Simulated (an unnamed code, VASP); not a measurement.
# Timings for Ge8Br4: PBEsol and HSE06

The system is a slab of composition Ge8Br4. A run at the HSE06 level (12 atoms, 4×3×1 k mesh) needed 2.7 min in the unnamed code, on 7 threads of an Arm Neoverse V2.

Cell: 12 atoms, edges of 4.013, 5.676 and 21.520 Å, angles of 90°. Single point with forces, populations and analysis of states, run with the unnamed code. Settings: plane waves to 420 eV with PAW; a 4×3×1 k mesh; no spin polarisation. HSE06 took 2.7 min on 7 threads of an Arm Neoverse V2. Result: gap 1.31 eV, largest force 0.196 eV/Å.

The cell is the same as above. Single point with forces and stress, run with VASP 6.6.1. Settings: plane waves to 410 eV with PAW (Br, Ge_d); a 6×4×1 k mesh; no spin polarisation; PBEsol. Result: gap 0.46 eV, largest force 0.038 eV/Å.

Each time is the wall time of a single run on a host shared with other jobs, which makes it rough. The times of the unnamed code are those of a development build of December 2026. Gaps lie between the cell's highest filled and lowest empty level on the k mesh. The results hold for the settings shown, and need not be converged.
